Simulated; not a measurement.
# What PBE and PBE0 cost for As2S3

As2S3 has 5 atoms, and is taken here with a charge of −1 and with spin multiplicity 2. A run at the PBE0-D4/def2-TZVPD level (246 basis functions) finished in 30 s, on 4 threads of an Arm Neoverse V1.

Neighbour distances: As–As 2.45 Å, As–S 2.25 to 2.29 Å, S–S 2.10 Å. Single points, run with an electronic-structure code. Settings: def2-TZVPD (246 functions); unrestricted; no search from other starts. Each one ran with 4 threads of an Arm Neoverse V1.

| Method | Energy (hartree) | Wall time | Notes |
| --- | --- | --- | --- |
| PBE-D4 | −5665.35920 | 8.0 s | started from an earlier run |
| r²SCAN-D4 | −5666.41522 | 20 s | started from an earlier run |
| PBE0-D4 | −5665.56103 | 30 s |  |

No ratio to PBE-D4 is drawn for r²SCAN-D4 or PBE0-D4, because of different settings or a start from an earlier run. The highest filled level lies above zero in at least one run, where the extra charge is then held only by the finite basis.

The PBE0-D4 run was launched with `dft run in.yaml --threads 4 --pin off --events-out ev --progress --plain --max-ram 4787MiB`.

Each time is the wall time of a single run on a shared host, where other jobs can slow it. The program was a development build of December 2026, and later builds may differ in speed. The results hold for the settings shown, and need not be converged.
